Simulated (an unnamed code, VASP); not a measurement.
# What r²SCAN cost for Mg3ZrN

The system is a crystal of composition Mg3ZrN. A run at the r²SCAN level (5 atoms, 12×12×4 k mesh) needed 25 s in the unnamed code, on 1 thread of an Intel Xeon at 2.7 GHz.

Starting cell: 5 atoms, space group P3m1, edges of 3.253, 3.253 and 10.213 Å, angles of 90°, 90° and 120°, 18.72 Å³ per atom. Relaxation of cell and atoms, run with VASP 6.6.1. Settings: plane waves to 600 eV with PAW (Mg, N, Zr_sv); a 12×12×4 k mesh; no spin polarisation; PBE. Result: relaxed volume 18.66 Å³/atom, no gap.

Another cell: 5 atoms, space group P3m1, edges of 3.251, 3.251 and 10.227 Å, angles of 90°, 90° and 120°, 18.72 Å³ per atom. Single point with forces and stress, run with the unnamed code. Settings: plane waves to 500 eV with PAW; a 12×12×4 k mesh; no spin polarisation. r²SCAN took 25 s on 1 thread of an Intel Xeon at 2.7 GHz. Result: no gap, pressure −0.8 GPa, largest force 0.110 eV/Å.

The r²SCAN run was launched with `dft run input.yaml --threads 1 --pin off --max-ram 2560MiB --backend cpu --events-out ev --progress --plain --runs-dir out`.

Each time is the wall time of a single run on a host shared with other jobs, which makes it rough. The unnamed code was a development build of December 2026, and later builds may differ in speed. Results belong to these settings; their convergence is not shown here.
